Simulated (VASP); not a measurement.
# Au (Pm-3m) in VASP: notebook

The runs below take Au through elastic constants, vibrations by perturbation theory, with PBEsol, LDA.

Everything below comes from runs of VASP 6.6.1. Logs are shortened: lines on timing, memory, paths and dates and some standing lists are left out, and cuts for length are marked.

### 1 The cell of the first run

The structure is cubic, space group Pm-3m (No. 221). The conventional cell has a = 2.748 Å, b = 2.748 Å, c = 2.748 Å, α = 90.00°, β = 90.00°, γ = 90.00°. Au (site symmetry m-3m) has 6 Au at 2.75 Å within 3.6 Å.

This isn't the form of Au at room conditions, which is fcc.

### 2 Elastic constants, PBEsol

File INCAR:

```
SYSTEM = Au
PREC     = Accurate       ! precision mode
ENCUT    = 500            ! plane-wave cutoff, eV
EDIFF    = 1E-8           ! SCF threshold, eV
ISMEAR   = -1             ! smearing method
SIGMA    = 0.05           ! smearing width, eV
LREAL    = .False.        ! projectors in reciprocal space
LASPH    = .True.         ! aspherical terms in the spheres
NELM     = 120            ! most SCF steps
ALGO     = Normal         ! electronic algorithm
ISIF     = 3              ! what is computed and relaxed
LWAVE    = .False.        ! write WAVECAR
LCHARG   = .True.         ! write CHGCAR
GGA      = PS             ! functional
IBRION   = 6              ! ionic algorithm
NFREE    = 2            
POTIM    = 0.015          ! step
NSW      = 1              ! ionic steps
GGA_COMPAT= .False.
```

File KPOINTS:

```
Automatic mesh
0
Gamma
  7 7 7
  0 0 0
```

File POSCAR:

```
Au
1.0
    2.7484100000      0.0000000000      0.0000000000
    0.0000000000      2.7484100000      0.0000000000
    0.0000000000      0.0000000000      2.7484100000
Au
1
Direct
    0.5000000000      0.5000000000      0.5000000000
```

Potentials or basis: VASP PAW PBE potentials, release 64 (Au).

Launch:

```sh
> cat potpaw_PBE.64/Au/POTCAR > POTCAR
> mpirun -np 1 vasp_std > vasp.out
```

OUTCAR:

```text
SYSTEM = Au
   PREC = Accurate
   ENCUT = 500
   EDIFF = 1E-8
   ISMEAR = -1
   LREAL = .False.
   LASPH = .True.
   NELM = 120
   ISIF = 3
   GGA = PS
   IBRION = 6
   NFREE = 2
   POTIM = 0.015
   NSW = 1

 ion  position               nearest neighbor table
   1  0.500  0.500  0.500-

  LATTYP: Found a simple cubic cell.
 ALAT       =     2.7484100000

  Lattice vectors:

 A1 = (   2.7484100000,   0.0000000000,   0.0000000000)
 A2 = (   0.0000000000,   2.7484100000,   0.0000000000)
 A3 = (   0.0000000000,   0.0000000000,   2.7484100000)

Analysis of symmetry for initial positions (statically):
=====================================================================
 Subroutine PRICEL returns:
 Original cell was already a primitive cell.

 Routine SETGRP: Setting up the symmetry group for a
 simple cubic supercell.

 Subroutine GETGRP returns: Found 48 space group operations
 (whereof 48 operations were pure point group operations)
 out of a pool of 48 trial point group operations.

The static configuration has the point symmetry O_h .

Analysis of symmetry for dynamics (positions and initial velocities):
=====================================================================
 Subroutine PRICEL returns:
 Original cell was already a primitive cell.

 Routine SETGRP: Setting up the symmetry group for a
 simple cubic supercell.

 Subroutine GETGRP returns: Found 48 space group operations
 (whereof 48 operations were pure point group operations)
 out of a pool of 48 trial point group operations.

The dynamic configuration has the point symmetry O_h .

 Subroutine INISYM returns: Found 48 space group operations
 (whereof 48 operations are pure point group operations),
 and found     1 'primitive' translations

----------------------------------------------------------------------------------------

                                     Primitive cell

  volume of cell :      20.7608

  direct lattice vectors                    reciprocal lattice vectors
     2.748410000  0.000000000  0.000000000     0.363846733  0.000000000  0.000000000
[... 236 lines left out ...]
------------------------ aborting loop because EDIFF is reached ----------------------------------------
[... 65 lines left out ...]
--------------------------------------- Ionic step       15  -------------------------------------------

 number of electron      10.9999998 magnetization

 Free energy of the ion-electron system (eV)
  ---------------------------------------------------
  ext. energy  EPLUGINS =         0.00000000
  ---------------------------------------------------
  free energy    TOTEN  =        -3.60073667 eV

  energy without entropy =       -3.59635560  energy(sigma->0) =       -3.59854613

 E-fermi :   6.1329     XC(G=0): -11.6232

 val. band max:        6.0935974182   @ k =   0.4286   0.1429   0.1429
 cond. band min:       6.5096815424   @ k =   0.4286   0.2857   0.0000
 fundamental gap:      0.4160841243
 Fermi energy:         6.1328974273

 k-point     1 :       0.0000    0.0000    0.0000
  band No.  band energies     occupation
      1      -1.7419      2.00000
      2       0.4546      2.00000
      3       0.4546      2.00000
      4       4.6507      2.00000
      5       4.6507      2.00000
      6       4.6507      2.00000
      7      19.8651      0.00000
      8      19.8651      0.00000
      9      19.8651      0.00000
[... 254 lines left out ...]
  FREE ENERGIE OF THE ION-ELECTRON SYSTEM (eV)
  ---------------------------------------------------
  free  energy   TOTEN  =        -3.6007366692 eV

  energy  without entropy=       -3.5963555990  energy(sigma->0) =       -3.59854613

 INTERNAL STRAIN TENSORS FROM STRAINED CELLS
 ============================================

 INTERNAL STRAIN TENSOR FOR ION    1 for displacements in x,y,z  (eV/Angst):
          X           Y           Z          XY          YZ          ZX
  --------------------------------------------------------------------------------
  x     0.00000     0.00000     0.00000     0.00000     0.00000    -0.00000
  y     0.00000     0.00000     0.00000     0.00000     0.00000     0.00000
  z     0.00000     0.00000     0.00000     0.00000     0.00000     0.00000

 INTERNAL STRAIN TENSORS FROM DISPLACED ATOMS
 ============================================

 INTERNAL STRAIN TENSOR FOR ION    1 for displacements in x,y,z  (eV/Angst):
          X           Y           Z          XY          YZ          ZX
  --------------------------------------------------------------------------------
  x     0.00000     0.00000     0.00000     0.00000     0.00000     0.00000
  y     0.00000     0.00000     0.00000     0.00000     0.00000     0.00000
  z     0.00000     0.00000     0.00000     0.00000     0.00000     0.00000

 Eigenvectors and eigenvalues of the dynamical matrix
 ----------------------------------------------------

   1 f/i=    0.000000 THz     0.000000 2PiTHz    0.000000 cm-1     0.000000 meV
             X         Y         Z           dx          dy          dz
      1.374205  1.374205  1.374205     0.000000   -1.000000    0.000000

   2 f/i=    0.000000 THz     0.000000 2PiTHz    0.000000 cm-1     0.000000 meV
             X         Y         Z           dx          dy          dz
      1.374205  1.374205  1.374205    -1.000000    0.000000    0.000000

   3 f/i=    0.000000 THz     0.000000 2PiTHz    0.000000 cm-1     0.000000 meV
             X         Y         Z           dx          dy          dz
      1.374205  1.374205  1.374205     0.000000    0.000000    1.000000

--------------------------------------------------------------------------------------------------------

 ELASTIC MODULI CONTR FROM IONIC RELAXATION (kBar)
 Direction    XX          YY          ZZ          XY          YZ          ZX
 --------------------------------------------------------------------------------
 XX           0.0000      0.0000      0.0000      0.0000      0.0000      0.0000
 YY           0.0000      0.0000      0.0000      0.0000      0.0000      0.0000
 ZZ           0.0000      0.0000      0.0000      0.0000      0.0000      0.0000
 XY           0.0000      0.0000      0.0000      0.0000      0.0000      0.0000
 YZ           0.0000      0.0000      0.0000      0.0000      0.0000      0.0000
 ZX           0.0000      0.0000      0.0000      0.0000      0.0000      0.0000
 --------------------------------------------------------------------------------

 TOTAL ELASTIC MODULI (kBar)
 Direction    XX          YY          ZZ          XY          YZ          ZX
 --------------------------------------------------------------------------------
 XX        2300.8111    366.9490    366.9490      0.0000      0.0000      0.0000
 YY         366.9490   2300.8111    366.9490      0.0000     -0.0000      0.0000
 ZZ         366.9490    366.9490   2300.8111      0.0000      0.0000     -0.0000
 XY           0.0000      0.0000      0.0000    -21.3529      0.0000      0.0000
 YZ           0.0000     -0.0000      0.0000      0.0000    -21.3529      0.0000
 ZX           0.0000      0.0000     -0.0000      0.0000      0.0000    -21.3529
 --------------------------------------------------------------------------------
```

OSZICAR:

```text
N       E                     dE             d eps       ncg     rms          rms(c)
DAV:   1     0.441235970687E+02    0.44124E+02   -0.57149E+03   360   0.106E+03
DAV:   2    -0.347515524727E+01   -0.47599E+02   -0.45979E+02   364   0.192E+02
DAV:   3    -0.393925658253E+01   -0.46410E+00   -0.46247E+00   424   0.208E+01
[... 163 lines left out ...]
DAV:   5    -0.360073638050E+01   -0.85961E-05   -0.84283E-07   378   0.712E-03    0.158E-04
DAV:   6    -0.360073659483E+01   -0.21433E-06   -0.12223E-08   368   0.115E-03    0.114E-04
DAV:   7    -0.360073664659E+01   -0.51760E-07   -0.15599E-10   183   0.134E-04    0.339E-05
DAV:   8    -0.360073666808E+01   -0.21487E-07   -0.31047E-11   182   0.568E-05    0.180E-06
DAV:   9    -0.360073666918E+01   -0.11003E-08   -0.33923E-12   183   0.186E-05
  15 F= -.36007367E+01 E0= -.35985461E+01  d E =-.438107E-02
```

It took 1.9 min on 1 thread of Intel Xeon (Emerald Rapids), shared host; peak memory 0.16 GiB.

Results:

| Item | Value |
| --- | --- |
| Elastic constants C11, C12, C44 | 223, 30, -2 GPa |
| Voigt bulk modulus | 94 GPa |

Elastic tensor in Voigt notation (GPa, in the Cartesian axes of the cell as first typed):
```
223  30  30   0   0   0
 30 223  30   0   0   0
 30  30 223   0   0   0
  0   0   0  -2   0   0
  0   0   0   0  -2   0
  0   0   0   0   0  -2
```

Clamped-ion elastic tensor (GPa):
```
223  30  30   0   0   0
 30 223  30   0   0   0
 30  30 223   0   0   0
  0   0   0  -2   0   0
  0   0   0   0  -2   0
  0   0   0   0   0  -2
```

Note on the elastic constants: the cell is under a tension of 6.9 GPa (a pressure of −6.9 GPa), the mean of the first three numbers on OUTCAR's first "in kB" line. By convention, VASP's IBRION = 6 tables give the curvature of the energy in logarithmic strain, while the moduli and stability follow from the slopes of stress against strain. In a stressed cell the two differ by the pressure in the nine constants of the upper-left block (C11, C12, …, C33). So 6.9 GPa was taken from those nine, and the others, such as C44, are unchanged. That makes C11 223 GPa in place of 230, and the Voigt bulk modulus 94 GPa in place of 101. The table in the OUTCAR excerpt is as VASP printed it.

Caveat: the cell is under stress, which shifts elastic constants; the elastic tensor has a negative eigenvalue, so either the cell is unstable as it stands or the mesh is too thin; the PAW data sets were made with another functional, which shifts forces and pressure a little; spin-orbit coupling is left out, which moves the levels of the heavy elements.

### 3 Elastic constants, LDA

File INCAR:

```
SYSTEM = Au
PREC = Accurate ; ENCUT = 500
EDIFF = 1E-8 ; ISMEAR = -1
SIGMA = 0.05 ; LREAL = .False.
LASPH = .True. ; NELM = 120
ALGO = Normal ; ISIF = 3
LWAVE = .False. ; LCHARG = .False.
NBANDS = 12 ; IBRION = 6
NFREE = 2 ; POTIM = 0.015
NSW = 1 ; GGA_COMPAT = .False.
```

KPOINTS is that of step 2.

POSCAR is that of step 2.

Potentials or basis: VASP PAW LDA potentials, release 64 (Au).

Launch:

```sh
> cat potpaw_LDA.64/Au/POTCAR > POTCAR
> mpirun -np 1 vasp_std > vasp.out
```

OUTCAR:

```text
SYSTEM = Au
   PREC = Accurate
   ENCUT = 500
   EDIFF = 1E-8
   ISMEAR = -1
   LREAL = .False.
   LASPH = .True.
   NELM = 120
   ISIF = 3
   IBRION = 6
   NFREE = 2
   POTIM = 0.015
   NSW = 1

 ion  position               nearest neighbor table
   1  0.500  0.500  0.500-

  LATTYP: Found a simple cubic cell.
 ALAT       =     2.7484100000

  Lattice vectors:

[... 722 lines left out ...]

   2 f  =    0.000000 THz     0.000000 2PiTHz    0.000000 cm-1     0.000000 meV
             X         Y         Z           dx          dy          dz
      1.374205  1.374205  1.374205     0.000000    1.000000    0.000000

   3 f  =    0.000000 THz     0.000000 2PiTHz    0.000000 cm-1     0.000000 meV
             X         Y         Z           dx          dy          dz
      1.374205  1.374205  1.374205     0.000000    0.000000    1.000000

--------------------------------------------------------------------------------------------------------

 ELASTIC MODULI CONTR FROM IONIC RELAXATION (kBar)
 Direction    XX          YY          ZZ          XY          YZ          ZX
 --------------------------------------------------------------------------------
 XX           0.0000      0.0000      0.0000      0.0000      0.0000      0.0000
 YY           0.0000      0.0000      0.0000      0.0000      0.0000      0.0000
 ZZ           0.0000      0.0000      0.0000      0.0000      0.0000      0.0000
 XY           0.0000      0.0000      0.0000      0.0000      0.0000      0.0000
 YZ           0.0000      0.0000      0.0000      0.0000      0.0000      0.0000
 ZX           0.0000      0.0000      0.0000      0.0000      0.0000      0.0000
 --------------------------------------------------------------------------------

 TOTAL ELASTIC MODULI (kBar)
 Direction    XX          YY          ZZ          XY          YZ          ZX
 --------------------------------------------------------------------------------
 XX        2217.8931    388.8132    388.8132     -0.0000      0.0000     -0.0000
 YY         388.8132   2217.8931    388.8132      0.0000     -0.0000      0.0000
 ZZ         388.8132    388.8132   2217.8931      0.0000      0.0000      0.0000
 XY          -0.0000      0.0000      0.0000      3.0033      0.0000      0.0000
 YZ           0.0000     -0.0000      0.0000      0.0000      3.0033      0.0000
 ZX          -0.0000      0.0000      0.0000      0.0000      0.0000      3.0033
 --------------------------------------------------------------------------------
```

OSZICAR:

```text
N       E                     dE             d eps       ncg     rms          rms(c)
DAV:   1     0.453562080400E+02    0.45356E+02   -0.57167E+03   496   0.812E+02
DAV:   2    -0.381137727211E+01   -0.49168E+02   -0.46198E+02   564   0.172E+02
DAV:   3    -0.441974576963E+01   -0.60837E+00   -0.60642E+00   560   0.188E+01
[... 161 lines left out ...]
DAV:   5    -0.408586571801E+01   -0.56952E-05   -0.69181E-07   560   0.559E-03    0.172E-03
DAV:   6    -0.408586985494E+01   -0.41369E-05   -0.17572E-07   528   0.219E-03    0.208E-04
DAV:   7    -0.408586990737E+01   -0.52429E-07   -0.26409E-09   276   0.418E-04    0.604E-05
DAV:   8    -0.408586994495E+01   -0.37586E-07   -0.21207E-10   252   0.121E-04    0.459E-06
DAV:   9    -0.408586994500E+01   -0.50704E-10   -0.33414E-11   240   0.431E-05
  15 F= -.40858699E+01 E0= -.40836788E+01  d E =-.438224E-02
```

stdout:

```text
POSCAR found type information on POSCAR Au
 POSCAR found :  1 types and       1 ions
 scaLAPACK will be used
 LDA part: xc-table for (Slater(with rela. corr.)+CA(PZ))
 , standard interpolation
 POSCAR, INCAR and KPOINTS ok, starting setup
 FFT: planning ... GRIDC
 FFT: planning ... GRID_SOFT
 FFT: planning ... GRID
 WAVECAR not read
 entering main loop
 Found     1 degrees of freedom:
 Adding 6 more for cell shape distortion
 Finite differences POTIM= 0.01500 DOF=   7
 bond charge predicted
 Finite differences progress:
 bond charge predicted
 Finite differences progress:
 bond charge predicted
 Finite differences progress:
 bond charge predicted
 Finite differences progress:
 bond charge predicted
 Finite differences progress:
 bond charge predicted
 Finite differences progress:
 bond charge predicted
 Finite differences progress:
 bond charge predicted
 Finite differences progress:
 bond charge predicted
 Finite differences progress:
 bond charge predicted
 Finite differences progress:
 bond charge predicted
 Finite differences progress:
 bond charge predicted
 Finite differences progress:
 bond charge predicted
 Finite differences progress:
 bond charge predicted
 Finite differences progress:
```

It took 78 s on 1 thread of Intel Xeon 8481C, shared host; peak memory 0.16 GiB.

What came out:

* Elastic constants C11, C12, C44: 212, 29, 0 GPa
* Voigt bulk modulus: 90 GPa

Elastic tensor in Voigt notation (GPa, in the Cartesian axes of the cell as first typed):
```
212  29  29   0   0   0
 29 212  29   0   0   0
 29  29 212   0   0   0
  0   0   0   0   0   0
  0   0   0   0   0   0
  0   0   0   0   0   0
```

Clamped-ion elastic tensor (GPa):
```
212  29  29   0   0   0
 29 212  29   0   0   0
 29  29 212   0   0   0
  0   0   0   0   0   0
  0   0   0   0   0   0
  0   0   0   0   0   0
```

Note on the elastic constants: here the cell is under a tension of 10.1 GPa (a pressure of −10.1 GPa), so 10.1 GPa was taken from the nine constants of the upper-left block (C11, C12, …, C33). That makes C11 212 GPa in place of 222, and the Voigt bulk modulus 90 GPa in place of 100. The table in the OUTCAR excerpt is as VASP printed it.

Caveat: the cell is under stress, which shifts elastic constants; spin-orbit coupling is left out, which moves the levels of the heavy elements.

### 4 Vibrations by perturbation theory, PBEsol

File INCAR:

```
SYSTEM = Au
PREC = Accurate
ENCUT = 500
EDIFF = 1E-8
ISMEAR = -1
SIGMA = 0.05
LREAL = .FALSE.
LASPH = .TRUE.
NELM = 120
ALGO = Normal
ISIF = 2
LWAVE = .FALSE.
LCHARG = .FALSE.
GGA = PS
NBANDS = 12
IBRION = 8
NSW = 1
GGA_COMPAT = .FALSE.
```

File KPOINTS:

```
regular mesh
0
G
  7 7 7
  0 0 0
```

POSCAR is that of step 3.

Potentials or basis: VASP PAW PBE potentials, release 64 (Au).

Launch:

```sh
> cat potpaw_PBE.64/Au/POTCAR > POTCAR
> mpirun -np 1 vasp_std > vasp.out
```

OUTCAR:

```text
SYSTEM = Au
   PREC = Accurate
   ENCUT = 500
   EDIFF = 1E-8
   ISMEAR = -1
   LREAL = .FALSE.
   LASPH = .TRUE.
   NELM = 120
   ISIF = 2
   GGA = PS
   IBRION = 8
   NSW = 1

 ion  position               nearest neighbor table
   1  0.500  0.500  0.500-

  LATTYP: Found a simple cubic cell.
 ALAT       =     2.7484100000

  Lattice vectors:

 A1 = (   2.7484100000,   0.0000000000,   0.0000000000)
 A2 = (   0.0000000000,   2.7484100000,   0.0000000000)
 A3 = (   0.0000000000,   0.0000000000,   2.7484100000)

Analysis of symmetry for initial positions (statically):
=====================================================================
 Subroutine PRICEL returns:
 Original cell was already a primitive cell.

 Routine SETGRP: Setting up the symmetry group for a
 simple cubic supercell.

 Subroutine GETGRP returns: Found 48 space group operations
[... 503 lines left out ...]
  ---------------------------------------------------
  free energy    TOTEN  =        -0.27393713 eV

  energy without entropy =       -0.27393713

------------------------ aborting loop because EDIFF is reached ----------------------------------------

 INTERNAL STRAIN TENSOR  FOR ION    1  DIRECTION 1   (eV/Angst):
 -----------------------------------------------------------------------------
     0.00764  0.00000 -0.00000
    -0.00000  0.00220 -0.00000
     0.00000 -0.00000  0.00220

 INTERNAL STRAIN TENSOR FOR ION    1 for displacements in x,y,z  (eV/Angst):
          X           Y           Z          XY          YZ          ZX
  --------------------------------------------------------------------------------
  x     0.00000     0.00000     0.00000     0.00000     0.00000     0.00000
  y     0.00000     0.00000     0.00000     0.00000     0.00000     0.00000
  z     0.00000     0.00000     0.00000     0.00000     0.00000     0.00000

 SECOND DERIVATIVES (NOT SYMMETRIZED)
 ------------------------------------
               1X          1Y          1Z
  1X     0.009012   -0.000000   -0.000000
  1Y    -0.000000    0.009012   -0.000000
  1Z    -0.000000    0.000000    0.009012

 Eigenvectors and eigenvalues of the dynamical matrix
 ----------------------------------------------------

   1 f/i=    0.105745 THz     0.664415 2PiTHz    3.527273 cm-1     0.437326 meV
             X         Y         Z           dx          dy          dz
      1.374205  1.374205  1.374205     0.447214    0.894427    0.000000

   2 f/i=    0.105745 THz     0.664415 2PiTHz    3.527273 cm-1     0.437326 meV
             X         Y         Z           dx          dy          dz
      1.374205  1.374205  1.374205    -0.894427    0.447214    0.000000

   3 f/i=    0.105745 THz     0.664415 2PiTHz    3.527273 cm-1     0.437326 meV
             X         Y         Z           dx          dy          dz
      1.374205  1.374205  1.374205     0.000000    0.000000    1.000000

--------------------------------------------------------------------------------------------------------

 ELASTIC MODULI CONTR FROM IONIC RELAXATION (kBar)
 Direction    XX          YY          ZZ          XY          YZ          ZX
 --------------------------------------------------------------------------------
 XX           0.0000      0.0000      0.0000      0.0000      0.0000      0.0000
 YY           0.0000      0.0000      0.0000      0.0000      0.0000      0.0000
 ZZ           0.0000      0.0000      0.0000      0.0000      0.0000      0.0000
 XY           0.0000      0.0000      0.0000      0.0000      0.0000      0.0000
 YZ           0.0000      0.0000      0.0000      0.0000      0.0000      0.0000
 ZX           0.0000      0.0000      0.0000      0.0000      0.0000      0.0000
 --------------------------------------------------------------------------------
```

OSZICAR:

```text
N       E                     dE             d eps       ncg     rms          rms(c)
DAV:   1     0.455952475819E+02    0.45595E+02   -0.57119E+03   496   0.812E+02
DAV:   2    -0.333594545062E+01   -0.48931E+02   -0.45973E+02   564   0.172E+02
[... 23 lines left out ...]
RMM:   6    -0.273947974237E+00    0.55475E-04   -0.14916E-06  1745   0.745E-03    0.636E-04
RMM:   7    -0.273939444613E+00    0.85296E-05   -0.17569E-08  1793   0.116E-03    0.221E-04
RMM:   8    -0.273936852801E+00    0.25918E-05   -0.54890E-09  1765   0.460E-04    0.355E-05
RMM:   9    -0.273937018658E+00   -0.16586E-06   -0.28076E-10  1854   0.708E-05    0.140E-05
RMM:  10    -0.273937128463E+00   -0.10981E-06   -0.69343E-10  1843   0.273E-05    0.704E-07
RMM:  11    -0.273937129458E+00   -0.99471E-09   -0.29472E-09  1753   0.477E-06    0.262E-07
 Linear response finished
```

It took 29 s on 1 thread of Intel Xeon (Emerald Rapids), shared host; peak memory 0.14 GiB.

Caveat: the cell stands under pressure or tension, which shifts response properties; the PAW data sets were made with another functional, which shifts forces and pressure a little; spin-orbit coupling is left out, which moves the levels of the heavy elements.
